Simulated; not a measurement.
# C2H3ClGaN: results and run times by method

C2H3ClGaN (SMILES [CH3][Ga]([Cl])[C]#N) has 8 atoms, and is taken here as neutral and with spin multiplicity 1. A run at the CCSD(T)/def2-SVP level (107 basis functions) took 3.7 min, on 1 thread of an Arm Neoverse V2. Every run below took under five minutes.

Neighbour distances: Ga–Cl 2.13 Å, Ga–C 1.94 Å, C–N 1.15 Å, C–H 1.09 Å. Single points, computed with an electronic-structure code. Each one ran with 1 thread of an Arm Neoverse V2.
- HF (def2-SVP, 107 functions; also forces): 7.2 s; energy −2514.25829 hartree, HOMO–LUMO gap 13.11 eV, dipole 4.13 D
- B3LYP (6-31G*, 105 functions; also forces): 16 s; energy −2517.64924 hartree, HOMO–LUMO gap 6.32 eV, dipole 4.07 D
- PBE0 (def2-SVP, 107 functions; also forces): 14 s; energy −2516.82265 hartree, HOMO–LUMO gap 6.87 eV, dipole 4.00 D
- MP2 (cc-pVDZ, 102 functions; 17 frozen orbitals; also forces): 19 s; energy −2515.36470 hartree, correlation energy −0.63110 hartree
- RPA@CAM-B3LYP (STO-6G, 45 functions; no frozen orbitals; density fitting; low accuracy setting): 16 s; energy −2502.58320 hartree, correlation energy −0.38382 hartree
- CCSD(T) (def2-SVP, 107 functions; 17 frozen orbitals; also forces): 3.7 min; energy −2515.06408 hartree, correlation energy −0.80579 hartree

At the same numerical settings on the same kind of machine, PBE0/def2-SVP took about 2.0 times as long as HF/def2-SVP. No ratio to HF/def2-SVP is drawn for the other higher levels, since the runs differ in settings.

The CCSD(T)/def2-SVP run was launched with `dft run in.yaml --threads 1 --pin off --max-ram 2610MiB --events-out events.jsonl --progress --plain --runs-dir runs`.

Each time is the wall time of a single run on a shared host, where other jobs can slow it. The program was a development build of December 2026, and later builds may differ in speed. Unless noted, its times include a search for a lower state from other starts. The results hold for the settings shown, and need not be converged.
